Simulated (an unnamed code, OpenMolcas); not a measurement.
# AlH3 at 10 levels of theory: results, times and hardware

AlH3 has 4 atoms, and is taken here with a charge of −1 and with spin multiplicity 4, which need not be its ground state. A run at the CCSDT(Q)/aug-cc-pVTZ level (119 basis functions) finished in 2.0 min in the unnamed code, on one NVIDIA H100 GPU and 2 threads of an AMD EPYC 7R13 (Zen 3).

Neighbour distances: Al–H 1.64 Å. Single points, computed with the unnamed code. Settings: unrestricted.

| Method | Basis | Energy (hartree) | Correlation energy (hartree) | Wall time | Hardware | Notes |
| --- | --- | --- | --- | --- | --- | --- |
| PBE | aug-cc-pVTZ (119 functions) | −243.89209 | – | 41 s | 1 × NVIDIA H100 + 2 threads, AMD EPYC 7R13 (Zen 3) |  |
| r²SCAN | aug-cc-pVTZ (119 functions) | −244.00420 | – | 42 s | 1 × NVIDIA H100 + 2 threads, AMD EPYC 7R13 (Zen 3) |  |
| HF | aug-cc-pVTZ (119 functions) | −243.46877 | – | 15 s | 1 thread, AMD EPYC 7R13 (Zen 3) |  |
| B3LYP | aug-cc-pVTZ (119 functions) | −244.05930 | – | 72 s | 1 × NVIDIA H100 + 2 threads, AMD EPYC 7R13 (Zen 3) |  |
| HSE06 | aug-cc-pVTZ (119 functions) | −243.90598 | – | 61 s | 1 × NVIDIA H100 + 2 threads, AMD EPYC 7R13 (Zen 3) |  |
| PBE0 | aug-cc-pVTZ (119 functions) | −243.91141 | – | 47 s | 1 × NVIDIA H100 + 2 threads, AMD EPYC 7R13 (Zen 3) |  |
| B2PLYP | aug-cc-pVTZ (119 functions) | −243.89743 | – | 59 s | 1 × NVIDIA H100 + 2 threads, AMD EPYC 7R13 (Zen 3) | 5 frozen orbitals |
| MP2 | def2-SVP (33 functions) | −243.35441 | −0.06803 | 3.4 s | 1 thread, Arm Neoverse V1 | 5 frozen orbitals; also forces |
| CCSD(T) | aug-cc-pVTZ (119 functions) | −243.57816 | −0.10939 | 43 s | 1 × NVIDIA H100 + 2 threads, AMD EPYC 7R13 (Zen 3) | 5 frozen orbitals |
| CCSDT(Q) | aug-cc-pVTZ (119 functions) | −243.58035 | −0.11158 | 2.0 min | 1 × NVIDIA H100 + 2 threads, AMD EPYC 7R13 (Zen 3) | 5 frozen orbitals |

No ratio to PBE/aug-cc-pVTZ is drawn for the higher levels, because of different hardware or settings or searches for a lower state. The highest filled level lies above zero in at least one run, where the extra charge is then held only by the finite basis. CCSDT(Q)/aug-cc-pVTZ lies 2.19 millihartree below CCSD(T)/aug-cc-pVTZ. The T1 diagnostic reaches 0.063, so coupled cluster is less dependable here than usual.

Another geometry was used too. Neighbour distances: Al–H 1.68 to 1.69 Å. Single points, run with OpenMolcas 26.06. Settings: pcseg-0 (19 functions). Hardware for each run: 1 thread of an Arm Neoverse V1.

| Method | Energy (hartree) | Notes |
| --- | --- | --- |
| PBE | −243.52735 | unrestricted |
| r²SCAN | −243.63684 | unrestricted |
| HF | −243.05570 | unrestricted |
| B3LYP | −243.68708 | unrestricted |
| CCSD(T) | −243.11351 | 5 frozen orbitals; restricted open-shell |

The highest filled level lies above zero in at least one run, where the extra charge is then held only by the finite basis.

The CCSDT(Q)/aug-cc-pVTZ run was launched with `dft run in.yaml --threads 2 --pin off --events-out ev --progress --plain --max-ram 24576MiB --backend cuda --devices 0, --max-vram 18GiB`.

Times are wall-clock times, each measured once on a host shared with other jobs, which makes it rough. Other jobs may have used the GPU too. The unnamed code was a development build of December 2026, and later builds may differ in speed. Unless noted, its times include a search for a lower state from other starts. Results belong to these settings; their convergence is not shown here.
